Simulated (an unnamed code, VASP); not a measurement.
# P2S3 at 2 levels of theory: results, times and hardware

The system is a crystal of composition P2S3. A relaxation of cell and atoms at the r²SCAN+rVV10 level (10 atoms, 6×6×6 k mesh) took 7.2 min in the unnamed code, on 4 threads of an Arm Neoverse V2.

Starting cell: 10 atoms, space group Fmmm, edges of 8.193, 7.718 and 5.311 Å, angles of 75.4°, 65.7° and 38.9°, 19.07 Å³ per atom. Relaxation of cell and atoms, run with the unnamed code. Settings: plane waves to 500 eV with PAW; a 6×6×6 k mesh; no spin polarisation. r²SCAN+rVV10 took 7.2 min on 4 threads of an Arm Neoverse V2. Result: relaxed volume 20.32 Å³/atom, no gap.

The cell is the same as at the start above. Single point with forces and stress, computed with VASP 6.6.1. Settings: plane waves to 500 eV with PAW (P, S); a 2×2×2 k mesh; no spin polarisation; PBEsol. Result: no gap, pressure 0.0 GPa, largest force 0.037 eV/Å.

The r²SCAN+rVV10 run was launched with `dft run input.yaml --threads 4 --pin off --max-ram 4608MiB --backend cpu --events-out ev --progress --plain --runs-dir out`.

Each time is the wall time of a single run on a shared host, where other jobs can slow it. The unnamed code was a development build of December 2026, and later builds may differ in speed. The 2×2×2 mesh is coarse, and a denser one would cost more. Results belong to these settings; their convergence is not shown here.
